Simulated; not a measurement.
The cost of calculations on C4H2Zn

C4H2Zn has 7 atoms, and is taken here as neutral and with spin multiplicity 1. A run at the CCSD(T)/def2-TZVPP level (216 basis functions) took 85 s, on 4 threads of an Arm Neoverse V2, building on an earlier run.

Neighbour distances: Zn–C 1.86 Å, C–C 1.22 Å, C–H 1.08 Å. Single points, computed with an electronic-structure code. Settings: no search from other starts. Each run used 4 threads of an Arm Neoverse V2.

Method      Basis                       Energy (hartree)  Correlation energy (hartree)  HOMO–LUMO gap (eV)  Wall time  Notes
BLYP-D4     def2-TZVP (184 functions)   −1933.00196       –                             4.76                1.8 s      started from an earlier run
PBE-D4      def2-TZVP (184 functions)   −1932.48613       –                             4.85                1.4 s      started from an earlier run
B97M-V      def2-TZVP (184 functions)   −1932.59815       –                             5.16                6.0 s      started from an earlier run
r²SCAN-D4   def2-TZVP (184 functions)   −1932.84241       –                             5.29                2.9 s      started from an earlier run
HF          def2-TZVP (184 functions)   −1930.37641       –                             12.13               1.4 s      started from an earlier run
B3LYP-D4    6-31G (67 functions)        −1932.59473       –                             6.37                0.80 s
PBE0-D4     def2-TZVP (184 functions)   −1932.50762       –                             6.84                2.2 s      started from an earlier run
r²SCANh-D4  def2-TZVP (184 functions)   −1932.81669       –                             6.03                3.5 s      started from an earlier run
B2PLYP      def2-TZVP (184 functions)   −1932.52108       –                             –                   3.6 s      13 frozen orbitals; started from an earlier run
MP2         def2-TZVP (184 functions)   −1931.39442       −1.01798                      –                   1.8 s      13 frozen orbitals; started from an earlier run
RPA@PBE     def2-TZVP (184 functions)   −1931.76531       −1.46065                      –                   3.2 s      13 frozen orbitals; started from an earlier run
CCSD(T)     def2-TZVPP (216 functions)  −1931.49472       −1.11726                      –                   85 s       13 frozen orbitals; started from an earlier run

No ratio to PBE-D4/def2-TZVP is drawn for the higher levels, because of different settings or a start from an earlier run.

The CCSD(T)/def2-TZVPP run was launched with:
    dft run in.yaml --threads 4 --pin off --events-out ev --progress --plain --max-ram 3916MiB

Each time is the wall time of a single run on a host shared with other jobs, which makes it rough. The times of the program are those of a development build of December 2026. Results belong to these settings; their convergence is not shown here.
